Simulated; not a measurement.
# Zr3V at 2 levels of theory: results, times and hardware

The system is a crystal of composition Zr3V. A relaxation of cell and atoms at the r²SCAN level (8 atoms, 6×6×8 k mesh) needed 13 min, on 1 thread of a virtual AMD Turin (Zen 5).

Starting cell: 8 atoms, space group P6_3/mmc, edges of 6.336, 6.336 and 4.920 Å, angles of 90°, 90° and 120°, 21.38 Å³ per atom. Relaxations of cell and atoms, run with an electronic-structure code. Further output: populations. Settings: a 6×6×8 k mesh; spin-polarised.
- PBE (plane waves to 420 eV with PAW): 2.9 min on 1 thread of an Intel Xeon 6975P-C (Granite Rapids); relaxed volume 21.19 Å³/atom, no gap, net moment 3.06 μB
- r²SCAN (plane waves to 500 eV with PAW; also fields on a grid): 13 min on 1 thread of a virtual AMD Turin (Zen 5); relaxed volume 21.61 Å³/atom, no gap, net moment 3.82 μB

No ratio is drawn from the two times, since the runs differ in hardware and settings.

The r²SCAN run was launched with `dft run input.yaml --threads 1 --pin off --max-ram 3072MiB --backend cpu --events-out ev --progress --plain --runs-dir out`.

Times are wall-clock times, each measured once on a shared host, where other jobs can slow it. The times of the program are those of a development build of December 2026. With spin, its times can include a search for a lower state. Some runs may not have reached the lowest state. The results hold for the settings shown, and need not be converged.
